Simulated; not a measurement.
# The cost of calculations on LaAgSb2

The system is a crystal of composition LaAgSb2. A relaxation of cell and atoms at the r²SCAN level (8 atoms, 8×8×4 k mesh) needed 2.3 min, on 4 threads of an Arm Neoverse V1. Every run below took under five minutes.

Starting cell: 8 atoms, space group P4/nmm, edges of 4.434, 4.434 and 10.963 Å, angles of 90°, 26.94 Å³ per atom. Relaxations of cell and atoms, run with an electronic-structure code. Settings: an 8×8×4 k mesh; no spin polarisation. Each run used 4 threads of an Arm Neoverse V1.
- PBE-D3(BJ) (plane waves to 420 eV with PAW): 71 s; relaxed volume 25.63 Å³/atom, no gap
- PBEsol (plane waves to 420 eV with PAW): 71 s; relaxed volume 25.54 Å³/atom, no gap
- r²SCAN (plane waves to 500 eV with PAW; also fields on a grid): 2.3 min; relaxed volume 26.89 Å³/atom, no gap

No ratio to PBE-D3(BJ) is drawn for r²SCAN, since the runs differ in settings.

The r²SCAN run was launched with `dft run input.yaml --threads 4 --pin off --max-ram 10240MiB --backend cpu --events-out ev --progress --plain --runs-dir out`.

Times are wall-clock times, each measured once on a shared host, where other jobs can slow it. The times of the program are those of a development build of December 2026. The results hold for the settings shown, and need not be converged.
